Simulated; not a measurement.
# The cost of calculations on ZnInSi2H5

ZnInSi2H5 has 9 atoms, and is taken here as neutral and with spin multiplicity 1. A run at the r²SCAN-D4/def2-SVP level (118 basis functions) took 1.9 s, on 2 threads of an Intel Xeon 6975P-C (Granite Rapids). Every run below took under ten seconds.

Neighbour distances: Zn–In 2.87 Å, In–Si 2.82 Å, Si–Si 2.29 Å, Si–H 1.45 to 1.54 Å. No bond of normal length joins ZnInSi2H3, H and H, which come within 2.08 Å. Single points, computed with an electronic-structure code. Each one ran with 2 threads of an Intel Xeon 6975P-C (Granite Rapids).
- r²SCAN-D4 (def2-SVP, 118 functions; no search from other starts; core potential): 1.9 s; energy −2550.93208 hartree, HOMO–LUMO gap 1.35 eV
- HF (STO-3G, 68 functions): 4.5 s; energy −8013.93803 hartree

No ratio is drawn from the two times, since the runs differ in settings.

The r²SCAN-D4/def2-SVP run was launched with `dft run input.yaml --threads 2 --pin off --max-ram 4350MiB --events-out events.jsonl --progress --plain --runs-dir runs`.

Times are wall-clock times, each measured once on a shared host, where other jobs can slow it. The program was a development build of December 2026, and later builds may differ in speed. Unless noted, its times include a search for a lower state from other starts. The results hold for the settings shown, and need not be converged.
